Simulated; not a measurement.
How long does r²SCAN take for GaSiN2H7O?

GaSiN2H7O has 12 atoms, and is taken here as neutral and with spin multiplicity 1. A run at the r²SCAN-D4/def2-SVP level (127 basis functions) took 3.6 s, on 2 threads of an Arm Neoverse V2. Every run below took under ten seconds.

Neighbour distances include: Ga–Si 2.79 Å, Ga–O 2.13 Å, Ga–N 1.82 to 1.92 Å, Si–O 1.70 Å. Single points, run with an electronic-structure code. Each run used 2 threads of an Arm Neoverse V2.

Method     Basis                     Energy (hartree)  HOMO–LUMO gap (eV)  Wall time  Notes
r²SCAN-D4  def2-SVP (127 functions)  −2402.76647       4.96                3.6 s      no search from other starts
HF         STO-3G (49 functions)     −2371.97081       –                   0.32 s

No cost ratio is given, since the runs differ in settings.

The r²SCAN-D4/def2-SVP run was launched with:
    dft run input.yaml --threads 2 --pin off --max-ram 6090MiB --events-out events.jsonl --progress --plain --runs-dir runs

Times are wall-clock times, each measured once on a shared host, where other jobs can slow it. The program was a development build of December 2026, and later builds may differ in speed. Unless noted, its times include a search for a lower state from other starts. The results hold for the settings shown, and need not be converged.
